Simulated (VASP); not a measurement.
# The cost of calculations on ZrSi2

The system is a crystal of composition ZrSi2. A relaxation of cell and atoms at the r²SCAN level (3 atoms, 6×6×4 k mesh) finished in 5.8 min in VASP, with 1 MPI rank on an Intel Xeon Platinum 8559C (Emerald Rapids). Every run below took under ten minutes.

Starting cell: 3 atoms, space group P6/mmm, edges of 3.732, 3.732 and 4.029 Å, angles of 90°, 90° and 120°, 16.20 Å³ per atom. Relaxations of cell and atoms, computed with VASP 6.6.1. Settings: plane waves to 600 eV with PAW (Si, Zr_sv); a 6×6×4 k mesh; no spin polarisation.

| Method | Relaxed volume (Å³/atom) | Gap (eV) | Wall time | Hardware |
| --- | --- | --- | --- | --- |
| PBE | 16.76 | none | 2.8 min | 1 MPI rank, Intel Xeon Platinum 8259CL (Cascade Lake) |
| r²SCAN | 16.57 | none | 5.8 min | 1 MPI rank, Intel Xeon Platinum 8559C (Emerald Rapids) |

No cost ratio is given, since the runs differ in hardware. The cell relaxes to 16.57 Å³ per atom with r²SCAN, against 16.76 with PBE. The time of r²SCAN includes a first step with PBE, which took 11 s.

Each step of the r²SCAN run was launched with `mpirun -np 1 vasp_std > vasp.out`.

Times are wall-clock times, each measured once on a host shared with other jobs, which makes it rough. The results hold for the settings shown, and need not be converged.
